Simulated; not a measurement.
# C18H18LaN3O6: results and run times by method

C18H18LaN3O6 has 46 atoms, and is taken here with a charge of −1 and with spin multiplicity 2. A run at the PBE0-D4/def2-TZVP level (985 basis functions) needed 58 s, on one NVIDIA H100 GPU and 2 threads of an AMD EPYC 7R13 (Zen 3).

Neighbour distances include: La–O 2.43 Å, La–C 3.50 Å, C–O 1.27 Å, C–N 1.18 Å. Single points, computed with an electronic-structure code. Settings: def2-TZVP (985 functions); unrestricted; no search from other starts; density fitting; core potential. Each run used one NVIDIA H100 GPU and 2 threads of an AMD EPYC 7R13 (Zen 3).

| Method | Energy (hartree) | Wall time | Notes |
| --- | --- | --- | --- |
| PBE-D4 | −1343.31500 | 15 s | started from an earlier run |
| PBE0-D4 | −1343.29770 | 58 s |  |
| r²SCAN0-D4 | −1343.87015 | 27 s | started from an earlier run |

No ratio to PBE-D4 is drawn for PBE0-D4 or r²SCAN0-D4, because of different settings or a start from an earlier run. The highest filled level lies above zero in at least one run, where the extra charge is then held only by the finite basis.

The PBE0-D4 run was launched with `dft run in.yaml --threads 2 --pin off --events-out ev --progress --plain --max-ram 32768MiB --backend cuda --devices 0, --max-vram 18GiB`.

Times are wall-clock times, each measured once on a host shared with other jobs, which makes it rough. Other jobs may have used the GPU too. The times of the program are those of a development build of December 2026. The results hold for the settings shown, and need not be converged.
